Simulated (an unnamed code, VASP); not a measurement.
# Cd2SeS: results and run times by method

The system is a crystal of composition Cd2SeS. A run at the HSE06 level (4 atoms, 4×4×4 k mesh) took 42 s in the unnamed code, on 4 threads of an Arm Neoverse N1.

Cell: 4 atoms, space group R-3m, edges of 6.822 Å, angles of 33.6°, 21.61 Å³ per atom. Single points with forces and stress, computed with the unnamed code. Settings: no spin polarisation.

| Method | Basis | k mesh | Gap (eV) | Pressure (GPa) | Largest force (eV/Å) | Wall time | Hardware | Notes |
| --- | --- | --- | --- | --- | --- | --- | --- | --- |
| PBE | PAW, 420 eV | 8×8×8 | none | 1.8 | 0.038 | 5.8 s | 2 threads, Arm Neoverse V1 | also bands on a path |
| r²SCAN | PAW, 500 eV | 6×6×6 | 0.24 | 0.0 | 0.002 | 7.1 s | 2 threads, Arm Neoverse V1 |  |
| HSE06 | PAW, 420 eV | 4×4×4 | 0.62 | 0.2 | 0.004 | 42 s | 4 threads, Arm Neoverse N1 |  |

No ratio to PBE is drawn for r²SCAN or HSE06, since the runs differ in hardware or settings.

Starting cell: 4 atoms, space group R-3m, edges of 6.760 Å, angles of 33.5°, 20.95 Å³ per atom. Relaxation of cell and atoms, run with VASP 6.6.1. Settings: plane waves to 550 eV with PAW (Cd, S, Se); an 8×8×8 k mesh; no spin polarisation; r²SCAN+rVV10. Result: relaxed volume 21.45 Å³/atom, gap 0.20 eV.

r²SCAN+rVV10 includes a first relaxation with PBE.

The HSE06 run was launched with `dft run input.yaml --threads 4 --pin off --max-ram 3686MiB --backend cpu --events-out ev --progress --plain --runs-dir out`.

Times are wall-clock times, each measured once on a shared host, where other jobs can slow it. The unnamed code was a development build of December 2026, and later builds may differ in speed. Gaps are read on the k mesh, which can miss the band edges. The results hold for the settings shown, and need not be converged.
